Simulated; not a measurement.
Timings for KSb2: PBE, HSE06 and more

The system is a crystal of composition KSb2. A run at the HSE06 level (6 atoms, 4×4×2 k mesh) needed 3.0 min, on 4 threads of an AMD EPYC 7R43 (Zen 3).

Cell: 6 atoms, space group C2/m, edges of 7.447, 7.447 and 7.131 Å, angles of 94.8°, 94.8° and 33.4°, 36.14 Å³ per atom. Single points with forces, stress and bands on a path, run with an electronic-structure code. Settings: no spin polarisation. Each one ran with 4 threads of an AMD EPYC 7R43 (Zen 3).

Method  Basis        k mesh  Gap (eV)  Pressure (GPa)  Largest force (eV/Å)  Wall time  Notes
PBE     PAW, 420 eV  6×6×4   0.21      0.7             0.186                 13 s       also fields on a grid
r²SCAN  PAW, 500 eV  6×6×4   0.48      0.0             0.001                 22 s
HSE06   PAW, 420 eV  4×4×2   0.69      −0.2            0.250                 3.0 min
PBE0    PAW, 420 eV  4×4×2   1.28      −0.3            0.258                 3.2 min

No ratio to PBE is drawn for r²SCAN, HSE06 or PBE0, since the runs differ in settings.

Starting cell: 6 atoms, space group C2/m, edges of 7.504, 7.504 and 7.172 Å, angles of 93.6°, 93.6° and 33.4°, 36.92 Å³ per atom. Relaxations of cell and atoms, computed with an electronic-structure code. Settings: a 6×6×4 k mesh; no spin polarisation. Each one ran with 4 threads of an AMD EPYC 7R43 (Zen 3).

Method  Basis        Relaxed volume (Å³/atom)  Gap (eV)  Wall time
PBEsol  PAW, 420 eV  34.53                     0.31      41 s
r²SCAN  PAW, 500 eV  36.14                     0.48      1.7 min

No cost ratio is given, since the runs differ in settings.

The HSE06 run was launched with:
    dft run input.yaml --threads 4 --pin off --max-ram 5529MiB --backend cpu --events-out ev --progress --plain --runs-dir out

Each time is the wall time of a single run on a shared host, where other jobs can slow it. The program was a development build of December 2026, and later builds may differ in speed. Gaps are read on the k mesh, which can miss the band edges. Results belong to these settings; their convergence is not shown here.
